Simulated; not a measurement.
# In64SiP63H at 3 levels of theory: results, times and hardware

The system is a supercell of composition In64SiP63H with a charge of +1 per cell. A run at the HSE06 level (129 atoms, 1×1×1 shifted k mesh) took 5.7 min, on one NVIDIA H100 GPU and 4 threads of an AMD EPYC 7R13 (Zen 3), building on an earlier run.

Cell: 129 atoms, edges of 16.711 Å, angles of 60°, 25.58 Å³ per atom. Single points with forces, computed with an electronic-structure code. Settings: spin-polarised; total moment held. Each run used one NVIDIA H100 GPU and 4 threads of an AMD EPYC 7R13 (Zen 3).

| Method | Basis | k mesh | Gap (eV) | Largest force (eV/Å) | Net moment (μB) | Wall time | Notes |
| --- | --- | --- | --- | --- | --- | --- | --- |
| PBE | PAW (an earlier set), 420 eV | 2×2×2 shifted | none | 0.080 | 1.00 | 1.8 min | started from an earlier run; also populations, field gradients and analysis of states |
| r²SCAN | PAW (an earlier set), 500 eV | 2×2×2 shifted | none | 0.097 | 1.00 | 59 s |  |
| HSE06 | PAW (an earlier set), 420 eV | 1×1×1 shifted | – | 0.198 | – | 5.7 min | started from an earlier run; also populations, field gradients and analysis of states |

No ratio to PBE is drawn for r²SCAN or HSE06, since the runs differ in settings. At one k point in this cell, the results of HSE06 may be off.

Each time is the wall time of a single run on a shared host, where other jobs can slow it. Other jobs may have used the GPU too. The times of the program are those of a development build of December 2026. With spin, its times can include a search for a lower state. The results hold for the settings shown, and need not be converged.
